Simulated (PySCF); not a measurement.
How long does PBE0 take for C10H14Cl2SeSi?

C10H14Cl2SeSi (SMILES CCCC[Se][Si](Cl)(Cl)c1ccccc1) has 28 atoms, and is taken here as neutral and with spin multiplicity 1. An NMR calculation at the PBE0/pcSseg-2 level (748 basis functions) needed 85 s in PySCF, on 2 threads of an Intel Xeon 6975P-C (Granite Rapids). Every run below took under five minutes.

Neighbour distances include: Si–Se 2.25 Å, C–Se 1.98 Å, Si–Cl 2.06 to 2.08 Å, Si–C 1.86 Å. NMR calculations, run with PySCF 2.14.0 (with in-house routines). Settings: pcSseg-2 (748 functions); density fitting. Each run used 2 threads of an Intel Xeon 6975P-C (Granite Rapids).

Method  Mean C shielding (ppm)  Mean H shielding (ppm)  HOMO–LUMO gap (eV)  Wall time
KT3     91.5                    27.66                   3.69                38 s
PBE0    87.7                    27.50                   5.53                85 s

No cost ratio is given, since the runs differ in settings.

Times are wall-clock times, each measured once on a host shared with other jobs, which makes it rough. The results hold for the settings shown, and need not be converged.
